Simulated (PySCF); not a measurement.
# The cost of calculations on CBiO3

CBiO3 has 5 atoms, and is taken here with a charge of +1 and with spin multiplicity 1. A run at the TPSSh level (82 basis functions) finished in 3.8 s in PySCF, on 2 threads of an Arm Neoverse V2, building on an earlier run. Every run below took under ten seconds.

Neighbour distances: Bi–O 2.08 Å, C–Bi 2.57 Å, C–O 1.17 to 1.38 Å. Single points with forces, run with PySCF 2.14.0. Settings: Bi def2-SVP with ECP60, O def2-SVP, C def2-SVP (82 functions); density fitting; started from an earlier run. Hardware for each run: 2 threads of an Arm Neoverse V2.
- TPSSh: 3.8 s; energy −477.84219 hartree, HOMO–LUMO gap 2.40 eV
- ωB97X: 3.3 s; energy −477.86239 hartree, HOMO–LUMO gap 7.43 eV

No cost ratio is given, because of a start from an earlier run.

The TPSSh run was launched with `OMP_NUM_THREADS=2 python run.py`.

Times are wall-clock times, each measured once on a host shared with other jobs, which makes it rough. The results hold for the settings shown, and need not be converged.
